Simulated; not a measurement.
# What PBE0 and CCSD(T) cost for CH3GaLi

CH3GaLi has 6 atoms, and is taken here as neutral and with spin multiplicity 2. A run at the CCSD(T)/def2-TZVP level (111 basis functions) took 90 s, on 1 thread of an Intel Xeon at 2.5 GHz (Skylake/Cascade Lake). Every run below took under five minutes.

Neighbour distances include: Ga–C 1.97 Å, Li–Ga 2.56 Å, Li–C 2.03 Å, Ga–H 1.75 Å. Single points, computed with an electronic-structure code. Settings: unrestricted. Each one ran with 1 thread of an Intel Xeon at 2.5 GHz (Skylake/Cascade Lake).

| Method | Basis | Energy (hartree) | Correlation energy (hartree) | Dipole (D) | Wall time | Notes |
| --- | --- | --- | --- | --- | --- | --- |
| PBE0 | def2-TZVPD (135 functions) | −1971.91491 | – | 3.97 | 12 s | also forces |
| CCSD(T) | def2-TZVP (111 functions) | −1970.72744 | −0.46232 | – | 90 s | 10 frozen orbitals |

No ratio is drawn from the two times, since the runs differ in settings.

The CCSD(T)/def2-TZVP run was launched with `dft run input.yaml --threads 1 --pin off --max-ram 2610MiB --events-out events.jsonl --progress --plain --runs-dir runs`.

Each time is the wall time of a single run on a shared host, where other jobs can slow it. The times of the program are those of a development build of December 2026. Unless noted, its times include a search for a lower state from other starts. Results belong to these settings; their convergence is not shown here.
